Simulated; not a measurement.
# B8Si2: results and run times by method

B8Si2 has 10 atoms, and is taken here as neutral and with spin multiplicity 1. A run at the PBE0-D4/def2-TZVP level (322 basis functions) needed 11 s, on 4 threads of an Arm Neoverse V1, building on an earlier run. Every run below took under a minute.

Neighbour distances: B–Si 1.90 to 2.13 Å, B–B 1.58 to 1.90 Å. Single points, run with an electronic-structure code. Settings: def2-TZVP (322 functions); no search from other starts; started from an earlier run. Hardware for each run: 4 threads of an Arm Neoverse V1.

| Method | Energy (hartree) | HOMO–LUMO gap (eV) | Dipole (D) | Wall time | Notes |
| --- | --- | --- | --- | --- | --- |
| PBE-D4 | −777.06676 | 1.18 | 1.00 | 6.5 s | also forces |
| r²SCAN-D4 | −777.46477 | 1.36 | – | 9.5 s |  |
| PBE0-D4 | −777.12967 | 2.58 | – | 11 s |  |

No ratio to PBE-D4 is drawn for r²SCAN-D4 or PBE0-D4, since the runs differ in settings.

The PBE0-D4 run was launched with `dft run in.yaml --threads 4 --pin off --events-out ev --progress --plain --max-ram 6963MiB`.

Each time is the wall time of a single run on a shared host, where other jobs can slow it. The program was a development build of December 2026, and later builds may differ in speed. The results hold for the settings shown, and need not be converged.
